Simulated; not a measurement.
# What PBEsol and HSE06 cost for NiSn23O48

The system is a supercell of composition NiSn23O48 with a charge of +1 per cell. A run at the HSE06 level (72 atoms, 1×1×1 shifted k mesh) finished in 98 s, on one NVIDIA GB300 GPU and 8 threads of an Arm Neoverse V2.

Cell: 72 atoms, edges of 9.538, 9.538 and 9.636 Å, angles of 90°, 12.18 Å³ per atom. Single point with forces, populations and analysis of states, run with an electronic-structure code. Settings: plane waves to 420 eV with PAW; a 1×1×1 shifted k mesh; spin-polarised; symmetry off. HSE06 took 98 s on one NVIDIA GB300 GPU and 8 threads of an Arm Neoverse V2. Result: gap 0.47 eV, largest force 0.588 eV/Å, net moment 1.00 μB.

The forces show that the atoms are well away from equilibrium.

Starting cell: 72 atoms, edges of 9.538, 9.538 and 9.636 Å, angles of 90°, 12.18 Å³ per atom. Its atoms' positions may differ from those above. Relaxation of the atoms, run with an electronic-structure code. Further output: populations. Settings: plane waves to 420 eV with PAW; a 1×1×1 shifted k mesh; spin-polarised; symmetry off. PBEsol took 16 s on one NVIDIA GB300 GPU and 8 threads of an Arm Neoverse V2. Result: gap 0.10 eV, net moment 0.99 μB.

The HSE06 run was launched with `dft run in.yaml --threads 8 --pin off --max-ram 118750MiB --runs-dir r --events-out ev --progress --plain --backend cuda --devices 0,`.

Times are wall-clock times, each measured once on a host shared with other jobs, which makes it rough. Other jobs may have used the GPU too. The program was a development build of December 2026, and later builds may differ in speed. With spin, its times can include a search for a lower state. Gaps lie between the cell's highest filled and lowest empty level on the k mesh. The results hold for the settings shown, and need not be converged.
